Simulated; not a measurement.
C2H6FNOSi at 3 levels of theory: results, times and hardware

C2H6FNOSi has 12 atoms, and is taken here with a charge of +1 and with spin multiplicity 2. A run at the r²SCAN50/pcseg-2 level (268 basis functions) needed 37 s, on 4 threads of an Arm Neoverse V1. Every run below took under a minute.

Neighbour distances include: Si–O 1.63 Å, Si–N 1.68 Å, Si–C 1.85 Å, C–F 1.40 Å. Single points, computed with an electronic-structure code. Settings: unrestricted. Each run used 4 threads of an Arm Neoverse V1.

Method    Basis                    Energy (hartree)  Wall time  Notes
wPBEh     6-31G* (100 functions)   −598.37569        3.7 s
PBE0-D4   6-31G (70 functions)     −598.18561        2.3 s
r²SCAN50  pcseg-2 (268 functions)  −598.67972        37 s       also forces

No ratio to wPBEh/6-31G* is drawn for PBE0-D4/6-31G or r²SCAN50/pcseg-2, since the runs differ in settings.

The r²SCAN50/pcseg-2 run was launched with:
    dft run in.yaml --threads 4 --pin off --events-out ev --progress --plain --max-ram 10444MiB

Each time is the wall time of a single run on a host shared with other jobs, which makes it rough. The times of the program are those of a development build of December 2026. Unless noted, its times include a search for a lower state from other starts. The results hold for the settings shown, and need not be converged.
